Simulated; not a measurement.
# Timings for C4H4BBrSe: r²SCAN, CCSD(T) and more

C4H4BBrSe (SMILES Bc1cc[se]c1Br) has 11 atoms, and is taken here as neutral and with spin multiplicity 1. A run at the CCSD(T)/def2-SVP level (154 basis functions) needed 2.5 min, on 2 threads of an Intel Xeon at 2.5 GHz (Skylake/Cascade Lake).

Neighbour distances include: C–Br 1.87 Å, C–Se 1.86 to 1.87 Å, C–C 1.36 to 1.45 Å, B–C 1.53 Å. Single points, computed with an electronic-structure code. Hardware for each run: 2 threads of an Intel Xeon at 2.5 GHz (Skylake/Cascade Lake).
- MP2 (def2-TZVPP, 307 functions; 23 frozen orbitals): 47 s; energy −5152.04162 hartree, correlation energy −1.28420 hartree
- CCSD(T) (def2-SVP, 154 functions; 23 frozen orbitals): 2.5 min; energy −5151.08897 hartree, correlation energy −1.14273 hartree

No cost ratio is given, since the runs differ in settings.

Another geometry was used too. Neighbour distances include: C–Br 1.88 Å, C–Se 1.86 Å, C–C 1.35 to 1.43 Å, B–C 1.54 Å. Single point, computed with an electronic-structure code. Settings: def2-SVP (154 functions); no search from other starts. r²SCAN-D4 took 8.4 s on 2 threads of an Intel Xeon at 2.5 GHz (Skylake/Cascade Lake). Result: energy −5154.49514 hartree, HOMO–LUMO gap 3.30 eV.

The CCSD(T)/def2-SVP run was launched with `dft run input.yaml --threads 2 --pin off --max-ram 5220MiB --events-out events.jsonl --progress --plain --runs-dir runs`.

Each time is the wall time of a single run on a host shared with other jobs, which makes it rough. The times of the program are those of a development build of December 2026. Unless noted, its times include a search for a lower state from other starts. The results hold for the settings shown, and need not be converged.
